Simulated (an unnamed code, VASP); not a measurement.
# Cr2ReO6 at 2 levels of theory: results, times and hardware

The system is a periodic cell of composition Cr2ReO6. A run at the r²SCAN level (18 atoms, 6×6×3 k mesh) finished in 33 min in VASP, with 1 MPI rank on an Intel Xeon 6975P-C (Granite Rapids).

Starting cell: 18 atoms, edges of 4.572, 4.572 and 8.902 Å, angles of 90°, 10.34 Å³ per atom. Relaxation of cell and atoms, computed with the unnamed code. Further output: populations. Settings: plane waves to 420 eV with PAW; an 8×8×4 k mesh; spin-polarised; PBE. Result: relaxed volume 10.34 Å³/atom, gap 0.06 eV.

Another cell: 18 atoms, space group P4_2/mnm, edges of 4.542, 4.542 and 8.917 Å, angles of 90°, 10.22 Å³ per atom. Single point with forces and stress, computed with VASP 6.6.1. Settings: plane waves to 660 eV with PAW (Cr_pv, O, Re); a 6×6×3 k mesh; no spin polarisation. r²SCAN took 33 min with 1 MPI rank on an Intel Xeon 6975P-C (Granite Rapids). Result: no gap, pressure −7.8 GPa, largest force 1.655 eV/Å.

The forces show that the atoms are well away from equilibrium. The time of r²SCAN includes a first step with PBE, which took 9.5 min.

Each step of the r²SCAN run was launched with `mpirun -np 1 vasp_std > vasp.out`.

Each time is the wall time of a single run on a host shared with other jobs, which makes it rough. The unnamed code was a development build of December 2026. Gaps are read on the k mesh, which can miss the band edges. The results hold for the settings shown, and need not be converged.
